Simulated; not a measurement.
# How long does CCSD(T) take for AlSiH4Cl?

AlSiH4Cl has 7 atoms, and is taken here with a charge of +1 and with spin multiplicity 2. A run at the CCSD(T)/def2-TZVPP level (182 basis functions) needed 96 s, on 2 threads of an Arm Neoverse V1. Every run below took under five minutes.

Neighbour distances: Si–Cl 2.09 Å, Al–Si 2.46 Å, Si–H 1.49 Å, Al–H 1.59 Å. Single points, computed with an electronic-structure code. Settings: unrestricted. Each run used 2 threads of an Arm Neoverse V1.

| Method | Basis | Energy (hartree) | Correlation energy (hartree) | Wall time | Notes |
| --- | --- | --- | --- | --- | --- |
| PBE-D4 | def2-TZVPP (182 functions) | −993.75503 | – | 6.5 s |  |
| r²SCAN-D4 | def2-TZVPP (182 functions) | −994.14361 | – | 14 s |  |
| B3LYP-D4 | def2-TZVPP (182 functions) | −994.29894 | – | 7.5 s |  |
| PBE0-D4 | def2-TZVPP (182 functions) | −993.83863 | – | 8.0 s |  |
| ωB97M-V | def2-TZVPP (182 functions) | −994.14598 | – | 21 s |  |
| B2PLYP | def2-TZVPP (182 functions) | −993.85183 | – | 9.5 s | 15 frozen orbitals |
| MP2 | def2-QZVPP (330 functions) | −992.83462 | −0.40119 | 19 s | 15 frozen orbitals |
| CCSD(T) | def2-TZVPP (182 functions) | −992.84258 | −0.43878 | 96 s | 15 frozen orbitals |

No ratio to PBE-D4/def2-TZVPP is drawn for the higher levels, because of different settings or searches for a lower state.

The CCSD(T)/def2-TZVPP run was launched with `dft run in.yaml --threads 2 --pin off --events-out ev --progress --plain --max-ram 4352MiB`.

Each time is the wall time of a single run on a host shared with other jobs, which makes it rough. The times of the program are those of a development build of December 2026. Unless noted, its times include a search for a lower state from other starts. The results hold for the settings shown, and need not be converged.
